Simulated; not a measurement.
# The cost of calculations on YB6

YB6 has 7 atoms, and is taken here with a charge of −1 and with spin multiplicity 1. A run at the B3LYP-D4/def2-TZVPD level (262 basis functions) needed 4.6 s, on 4 threads of an Arm Neoverse V2, building on an earlier run. Every run below took under ten seconds.

Neighbour distances: Y–B 2.39 to 2.63 Å, B–B 1.53 to 1.96 Å. Single points, run with an electronic-structure code. Settings: def2-TZVPD (262 functions); no search from other starts; core potential; started from an earlier run. Each one ran with 4 threads of an Arm Neoverse V2.

| Method | Energy (hartree) | HOMO–LUMO gap (eV) | Wall time | Notes |
| --- | --- | --- | --- | --- |
| LDA | −185.52884 | 1.00 | 1.9 s |  |
| PBE-D4 | −187.06078 | 1.09 | 4.2 s | also forces |
| r²SCAN-D4 | −187.19414 | 1.40 | 7.0 s |  |
| B3LYP-D4 | −187.30172 | 2.26 | 4.6 s |  |
| PBE0-D4 | −187.04986 | 2.60 | 5.5 s |  |
| r²SCAN0-D4 | −187.13969 | 2.78 | 7.5 s |  |

No ratio to PBE-D4 is drawn for the higher levels, since the runs differ in settings.

The B3LYP-D4 run was launched with `dft run in.yaml --threads 4 --pin off --events-out ev --progress --plain --max-ram 4787MiB`.

Times are wall-clock times, each measured once on a shared host, where other jobs can slow it. The times of the program are those of a development build of December 2026. Results belong to these settings; their convergence is not shown here.
